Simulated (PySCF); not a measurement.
# How long does PBE0 take for C3H2FOP?

C3H2FOP (SMILES Fc1cpco1) has 8 atoms, and is taken here as neutral and with spin multiplicity 1. An NMR calculation at the PBE0/pcSseg-1 level (119 basis functions) took 5.8 s in PySCF, on 1 thread of an AMD EPYC 7R43 (Zen 3). Every run below took under a minute.

Neighbour distances include: C–P 1.71 to 1.78 Å, C–F 1.31 Å, C–O 1.33 to 1.35 Å, C–C 1.35 Å. NMR calculations, computed with PySCF 2.14.0 (with in-house routines). Settings: density fitting. Each run used 1 thread of an AMD EPYC 7R43 (Zen 3).

| Method | Basis | Mean C shielding (ppm) | Mean H shielding (ppm) | HOMO–LUMO gap (eV) | Wall time | Notes |
| --- | --- | --- | --- | --- | --- | --- |
| PBE0 | pcSseg-1 (119 functions) | 34.8 | 23.82 | 5.89 | 5.8 s | continuum solvent, dimethylsulfoxide |
| ωB97X-D | pcSseg-2 (251 functions) | 29.7 | 24.15 | 9.32 | 27 s |  |

No ratio is drawn from the two times, since the runs differ in settings.

Times are wall-clock times, each measured once on a host shared with other jobs, which makes it rough. Results belong to these settings; their convergence is not shown here.
